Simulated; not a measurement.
AlGeSiH6 at 2 levels of theory: results, times and hardware

AlGeSiH6 (SMILES [AlH3-][SiH+][GeH2]) has 9 atoms, and is taken here as neutral and with spin multiplicity 2. A run at the r²SCAN-D4/def2-SVP level (98 basis functions) needed 3.9 s, on 2 threads of an Intel Xeon Platinum 8259CL (Cascade Lake).

Neighbour distances include: Ge–Si 2.39 Å, Al–Si 2.52 Å, Ge–H 1.56 to 1.57 Å, Si–H 1.49 Å. Single points, run with an electronic-structure code. Settings: unrestricted. Each one ran with 2 threads of an Intel Xeon Platinum 8259CL (Cascade Lake).

Method     Basis                    Energy (hartree)  Wall time  Notes
r²SCAN-D4  def2-SVP (98 functions)  −2611.91971       3.9 s      no search from other starts
HF         STO-3G (42 functions)    −2579.72899       0.78 s

No cost ratio is given, since the runs differ in settings.

The r²SCAN-D4/def2-SVP run was launched with:
    dft run input.yaml --threads 2 --pin off --max-ram 4350MiB --events-out events.jsonl --progress --plain --runs-dir runs

Times are wall-clock times, each measured once on a shared host, where other jobs can slow it. The program was a development build of December 2026, and later builds may differ in speed. Unless noted, its times include a search for a lower state from other starts. The results hold for the settings shown, and need not be converged.
